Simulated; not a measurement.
The cost of calculations on LiIn16O24

The system is a supercell of composition LiIn16O24 with a charge of −1 per cell. A run at the HSE06 level (41 atoms, 1×1×1 shifted k mesh) finished in 64 s, on 8 threads of an Arm Neoverse V2, building on an earlier run. Every run below took under five minutes.

Cell: 41 atoms, edges of 8.910 Å, angles of 109.5°, 13.28 Å³ per atom. Single points with forces, computed with an electronic-structure code. Settings: a 1×1×1 shifted k mesh; no spin polarisation. Each run used 8 threads of an Arm Neoverse V2.

Method  Basis                         Gap (eV)  Largest force (eV/Å)  Wall time  Notes
PBE     PAW (an earlier set), 550 eV  0.79      0.022                 7.5 s
r²SCAN  PAW (an earlier set), 500 eV  0.96      0.241                 8.2 s
HSE06   PAW (an earlier set), 420 eV  1.49      0.381                 64 s       started from an earlier run; also populations and analysis of states

No ratio to PBE is drawn for r²SCAN or HSE06, since the runs differ in settings.

The HSE06 run was launched with:
    dft run input.yaml --threads 8 --pin off --max-ram 18841MiB --backend cpu --events-out ev --progress --plain --runs-dir out

Each time is the wall time of a single run on a host shared with other jobs, which makes it rough. The program was a development build of December 2026, and later builds may differ in speed. Gaps lie between the cell's highest filled and lowest empty level on the k mesh. The 1×1×1 mesh is coarse, and a denser one would cost more. The results hold for the settings shown, and need not be converged.
